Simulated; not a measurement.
How long does CCSD(T) take for CH5ClSi2?

CH5ClSi2 has 9 atoms, and is taken here as neutral and with spin multiplicity 1. A run at the CCSD(T)/def2-SVP level (93 basis functions) took 2.2 s, on 1 thread of an AMD EPYC 9R45 (Zen 5). Every run below took under ten seconds.

Neighbour distances include: Si–Cl 2.07 Å, Si–Si 2.19 Å, Si–C 1.87 Å, Si–H 1.50 Å. Single points, run with an electronic-structure code. Settings: def2-SVP (93 functions). Each run used 1 thread of an AMD EPYC 9R45 (Zen 5).

Method     Energy (hartree)  Correlation energy (hartree)  Wall time  Notes
BLYP       −1079.89519       –                             0.76 s
PBE        −1079.39382       –                             0.80 s
r²SCAN     −1079.83518       –                             1.5 s
HF         −1077.77195       –                             0.38 s
B3LYP      −1079.99323       –                             0.98 s
CAM-B3LYP  −1079.92372       –                             1.3 s
PBE0-D4    −1079.50309       –                             0.98 s
B2PLYP     −1079.48053       –                             1.6 s      16 frozen orbitals
MP2        −1078.24059       −0.46864                      0.54 s     16 frozen orbitals
RPA@PBE    −1078.56041       −0.82598                      1.3 s      16 frozen orbitals
CCSD(T)    −1078.31648       −0.54453                      2.2 s      16 frozen orbitals

With matching settings and hardware, B2PLYP took about 1.2 times as long as CAM-B3LYP, and RPA@PBE about as long. No ratio to CAM-B3LYP is drawn for MP2 or CCSD(T), because of different settings or a very short run. MP2 gives 86 % of the correlation energy of CCSD(T).

The CCSD(T) run was launched with:
    dft run in.yaml --threads 1 --pin off --max-ram 3480MiB --events-out events.jsonl --progress --plain --runs-dir runs

Times are wall-clock times, each measured once on a shared host, where other jobs can slow it. The times of the program are those of a development build of December 2026. Unless noted, its times include a search for a lower state from other starts. Results belong to these settings; their convergence is not shown here.
